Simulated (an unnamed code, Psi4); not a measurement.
Timings for InI3: PBE, CCSD(T) and more

InI3 has 4 atoms, and is taken here with a charge of +1 and with spin multiplicity 2. A run at the CCSD(T)/def2-SVP level (104 basis functions) finished in 5.4 min in the unnamed code, on 1 thread of an Arm Neoverse V2.

Neighbour distances: In–I 2.64 Å. Single points, computed with the unnamed code. Settings: def2-SVP (104 functions); unrestricted; core potential. Each one ran with 1 thread of an Arm Neoverse V2.

Method    Energy (hartree)  Correlation energy (hartree)  Wall time  Notes
PBE       −1083.03160       –                             2.5 min
SVWN5     −1081.52985       –                             68 s
HF        −1079.01025       –                             67 s
B3LYP     −1083.40148       –                             3.7 min
HSE06     −1083.08999       –                             4.2 min
PBE0      −1083.09366       –                             4.2 min
PBE-QIDH  −1081.93889       –                             77 s       16 frozen orbitals
MP2       −1079.41536       −0.40511                      92 s       16 frozen orbitals
RPA@PBE   −1079.64399       −0.70851                      3.1 min    16 frozen orbitals
CCSD(T)   −1079.45783       −0.44757                      5.4 min    16 frozen orbitals

No ratio to PBE is drawn for the higher levels, because of different settings or searches for a lower state. MP2 gives 91 % of the correlation energy of CCSD(T).

The geometry is the same as above. Single points, run with Psi4 1.11. Settings: def2-SVP (104 functions); unrestricted; core potential.

Method      Energy (hartree)  Correlation energy (hartree)  Notes
BLYP        −1082.85792       –
r²SCAN      −1083.47867       –
HF          −1079.01025       –                             also forces
PBE0        −1083.09365       –
DSD-PBEP86  −1081.11797       –                             16 frozen orbitals; density fitting for correlation
MP2         −1079.41536       −0.40511                      16 frozen orbitals

The CCSD(T) run was launched with:
    dft run molecule.yaml --threads 1 --pin off --max-ram 3480MiB --events-out events.jsonl --progress --plain --runs-dir runs

Each time is the wall time of a single run on a host shared with other jobs, which makes it rough. The times of the unnamed code are those of a development build of December 2026. Unless noted, its times include a search for a lower state from other starts. The results hold for the settings shown, and need not be converged.
